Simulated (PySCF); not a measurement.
# Timings for C5H14OSi2: KT2 and PBE0

C5H14OSi2 (SMILES CCC[Si]1(O[SiH3])CC1) has 22 atoms, and is taken here as neutral and with spin multiplicity 1. An NMR calculation at the PBE0/pcSseg-1 level (220 basis functions) needed 80 s in PySCF, on 1 thread of an Arm Neoverse N1. Every run below took under five minutes.

Neighbour distances include: Si–O 1.66 Å, Si–C 1.84 to 1.86 Å, C–C 1.52 to 1.57 Å, Si–H 1.49 Å. NMR calculations, run with PySCF 2.14.0 (with in-house routines). Settings: pcSseg-1 (220 functions); density fitting. Each run used 1 thread of an Arm Neoverse N1.
- KT2: 1.7 min; mean C shielding 172.2 ppm, mean H shielding 29.31 ppm, HOMO–LUMO gap 4.69 eV
- PBE0 (continuum solvent, tetrahydrofuran): 80 s; mean C shielding 176.4 ppm, mean H shielding 29.48 ppm, HOMO–LUMO gap 6.93 eV

No cost ratio is given, since the runs differ in settings.

Times are wall-clock times, each measured once on a shared host, where other jobs can slow it. Results belong to these settings; their convergence is not shown here.
